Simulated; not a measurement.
# C6H5NS: results and run times by method

C6H5NS (SMILES C#Cc1ncc(C)s1) has 13 atoms, and is taken here as neutral and with spin multiplicity 1. A run at the CCSD(T)/def2-SVP level (141 basis functions) needed 51 s, on 2 threads of an Arm Neoverse V1.

Neighbour distances: C–S 1.74 to 1.77 Å, C–N 1.31 to 1.36 Å, C–C 1.21 to 1.50 Å, C–H 1.07 to 1.10 Å. Single points, computed with an electronic-structure code. Each run used 2 threads of an Arm Neoverse V1.
- MP2 (def2-TZVPP, 329 functions; 12 frozen orbitals): 19 s; energy −683.44725 hartree, correlation energy −1.31699 hartree
- CCSD(T) (def2-SVP, 141 functions; 12 frozen orbitals): 51 s; energy −682.83945 hartree, correlation energy −1.16709 hartree

No ratio is drawn from the two times, since the runs differ in settings.

Another geometry was used too. Neighbour distances: C–S 1.73 to 1.77 Å, C–N 1.29 to 1.35 Å, C–C 1.20 to 1.48 Å, C–H 1.05 to 1.09 Å. Single point, computed with an electronic-structure code. Settings: def2-SVP (141 functions); no search from other starts. r²SCAN-D4 took 3.6 s on 2 threads of an Arm Neoverse V1. Result: energy −683.98831 hartree, HOMO–LUMO gap 3.79 eV.

The CCSD(T)/def2-SVP run was launched with `dft run input.yaml --threads 2 --pin off --max-ram 5220MiB --events-out events.jsonl --progress --plain --runs-dir runs`.

Each time is the wall time of a single run on a shared host, where other jobs can slow it. The program was a development build of December 2026, and later builds may differ in speed. Unless noted, its times include a search for a lower state from other starts. The results hold for the settings shown, and need not be converged.
